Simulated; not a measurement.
# C9H17O4Ta at 2 levels of theory: results, times and hardware

C9H17O4Ta has 31 atoms, and is taken here with a charge of −1 and with spin multiplicity 2. A run at the PBE0-D4/def2-SVP level (299 basis functions) finished in 51 s, on 4 threads of an Arm Neoverse V2. Every run below took under a minute.

Neighbour distances include: Ta–O 1.94 Å, Ta–C 2.47 to 2.50 Å, C–O 1.38 to 1.39 Å, C–C 1.41 to 1.42 Å. Single points, computed with an electronic-structure code. Settings: def2-SVP (299 functions); unrestricted; no search from other starts; core potential. Each one ran with 4 threads of an Arm Neoverse V2.

| Method | Energy (hartree) | Wall time | Notes |
| --- | --- | --- | --- |
| PBE-D4 | −710.04466 | 15 s | started from an earlier run |
| PBE0-D4 | −710.04427 | 51 s |  |

No cost ratio is given, since the runs differ in settings. The highest filled level lies above zero in at least one run, where the extra charge is then held only by the finite basis.

The PBE0-D4 run was launched with `dft run in.yaml --threads 4 --pin off --events-out ev --progress --plain --max-ram 6963MiB`.

Each time is the wall time of a single run on a host shared with other jobs, which makes it rough. The times of the program are those of a development build of December 2026. Results belong to these settings; their convergence is not shown here.
